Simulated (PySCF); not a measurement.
# How long does PBE0 take for C4H11GaO?

C4H11GaO (SMILES [GaH3-][O+]1CCCC1) has 17 atoms, and is taken here as neutral and with spin multiplicity 1. An NMR calculation at the PBE0/pcSseg-1 level (181 basis functions) finished in 42 s in PySCF, on 1 thread of an Intel Xeon 6975P-C (Granite Rapids). Every run below took under a minute.

Neighbour distances include: Ga–O 2.11 Å, C–O 1.44 Å, C–C 1.52 to 1.53 Å, Ga–H 1.58 to 1.59 Å. NMR calculations, run with PySCF 2.14.0 (with in-house routines). Settings: pcSseg-1 (181 functions); density fitting. Each run used 1 thread of an Intel Xeon 6975P-C (Granite Rapids).

| Method | Mean C shielding (ppm) | Mean H shielding (ppm) | HOMO–LUMO gap (eV) | Wall time | Notes |
| --- | --- | --- | --- | --- | --- |
| PBE | 127.0 | 27.77 | 5.74 | 41 s |  |
| PBE0 | 133.6 | 27.97 | 7.85 | 42 s | also field gradients and fields on a grid |

No cost ratio is given, since the runs differ in settings.

Each time is the wall time of a single run on a host shared with other jobs, which makes it rough. Results belong to these settings; their convergence is not shown here.
